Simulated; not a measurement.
# How long does r²SCAN take for ZrCuSiAs?

The system is a crystal of composition ZrCuSiAs. A relaxation of cell and atoms at the r²SCAN level (8 atoms, 7×7×3 k mesh) took 44 s, on 4 threads of an Arm Neoverse V1. Every run below took under five minutes.

Starting cell: 8 atoms, space group P4/nmm, edges of 3.680, 3.680 and 9.670 Å, angles of 90°, 16.37 Å³ per atom. Relaxations of cell and atoms, computed with an electronic-structure code. Settings: no spin polarisation.
- PBE (plane waves to 420 eV with PAW; 10×10×4 mesh): 2.0 min on 1 thread of an Arm Neoverse V2; relaxed volume 16.32 Å³/atom, no gap
- r²SCAN (plane waves to 500 eV with PAW; 7×7×3 mesh): 44 s on 4 threads of an Arm Neoverse V1; relaxed volume 16.17 Å³/atom, no gap

No ratio is drawn from the two times, since the runs differ in hardware and settings.

The r²SCAN run was launched with `dft run input.yaml --threads 4 --pin off --max-ram 11264MiB --backend cpu --events-out ev --progress --plain --runs-dir out`.

Each time is the wall time of a single run on a shared host, where other jobs can slow it. The times of the program are those of a development build of December 2026. The results hold for the settings shown, and need not be converged.
